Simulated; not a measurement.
How long does HSE06 take for MgSi63C64?

The system is a supercell of composition MgSi63C64. A run at the HSE06 level (128 atoms, 1×1×1 shifted k mesh) finished in 57 s, on one NVIDIA H100 GPU and 4 threads of an AMD EPYC 7R13 (Zen 3), building on an earlier run. Every run below took under a minute.

Cell: 128 atoms, edges of 12.388 Å, angles of 60°, 10.50 Å³ per atom. Single points with forces, run with an electronic-structure code. Settings: no spin polarisation. Each one ran with one NVIDIA H100 GPU and 4 threads of an AMD EPYC 7R13 (Zen 3).

Method  Basis                         k mesh         Gap (eV)  Largest force (eV/Å)  Wall time  Notes
PBE     PAW (an earlier set), 420 eV  2×2×2 shifted  none      0.257                 16 s       started from an earlier run; also populations and analysis of states
r²SCAN  PAW (an earlier set), 500 eV  2×2×2 shifted  none      0.183                 10 s
HSE06   PAW (an earlier set), 420 eV  1×1×1 shifted  –         0.164                 57 s       started from an earlier run; also populations and analysis of states

No ratio to PBE is drawn for r²SCAN or HSE06, since the runs differ in settings. At one k point in this cell, the results of HSE06 may be off.

Times are wall-clock times, each measured once on a host shared with other jobs, which makes it rough. Other jobs may have used the GPU too. The times of the program are those of a development build of December 2026. Results belong to these settings; their convergence is not shown here.
